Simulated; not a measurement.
# What HF and r²SCAN cost for C6H5Cl3

C6H5Cl3 (SMILES ClC=C1CC(=C(Cl)Cl)C1) has 14 atoms, and is taken here as neutral and with spin multiplicity 1. A run at the r²SCAN-D4/def2-SVP level (163 basis functions) finished in 2.7 s, on 4 threads of an Arm Neoverse V1. Every run below took under ten seconds.

Neighbour distances: C–Cl 1.73 Å, C–C 1.32 to 1.51 Å, C–H 1.08 to 1.09 Å. Single points, run with an electronic-structure code. Each run used 4 threads of an Arm Neoverse V1.
- r²SCAN-D4 (def2-SVP, 163 functions; no search from other starts): 2.7 s; energy −1611.34970 hartree
- HF (STO-3G, 62 functions): 0.34 s; energy −1590.99191 hartree

No ratio is drawn from the two times, since the runs differ in settings.

The r²SCAN-D4/def2-SVP run was launched with `dft run input.yaml --threads 4 --pin off --max-ram 7830MiB --events-out events.jsonl --progress --plain --runs-dir runs`.

Times are wall-clock times, each measured once on a shared host, where other jobs can slow it. The times of the program are those of a development build of December 2026. Unless noted, its times include a search for a lower state from other starts. Results belong to these settings; their convergence is not shown here.
